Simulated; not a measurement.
# C2H3B2F at 2 levels of theory: results, times and hardware

C2H3B2F has 8 atoms, and is taken here as neutral and with spin multiplicity 1. A run at the r²SCAN-D4/def2-SVP level (85 basis functions) needed 3.0 s, on 1 thread of an AMD EPYC 7R43 (Zen 3). Every run below took under ten seconds.

Neighbour distances include: B–F 1.31 Å, C–C 1.21 Å, B–C 1.47 Å, C–H 1.05 Å. No bond of normal length joins C2HB and BH2F, which come within 2.69 Å. Single points, computed with an electronic-structure code. Hardware for each run: 1 thread of an AMD EPYC 7R43 (Zen 3).

| Method | Basis | Energy (hartree) | HOMO–LUMO gap (eV) | Wall time | Notes |
| --- | --- | --- | --- | --- | --- |
| r²SCAN-D4 | def2-SVP (85 functions) | −227.06960 | 1.56 | 3.0 s | no search from other starts |
| HF | STO-3G (28 functions) | −223.11102 | – | 0.41 s |  |

No ratio is drawn from the two times, since the runs differ in settings.

The r²SCAN-D4/def2-SVP run was launched with `dft run input.yaml --threads 1 --pin off --max-ram 2610MiB --events-out events.jsonl --progress --plain --runs-dir runs`.

Each time is the wall time of a single run on a host shared with other jobs, which makes it rough. The program was a development build of December 2026, and later builds may differ in speed. Unless noted, its times include a search for a lower state from other starts. Results belong to these settings; their convergence is not shown here.
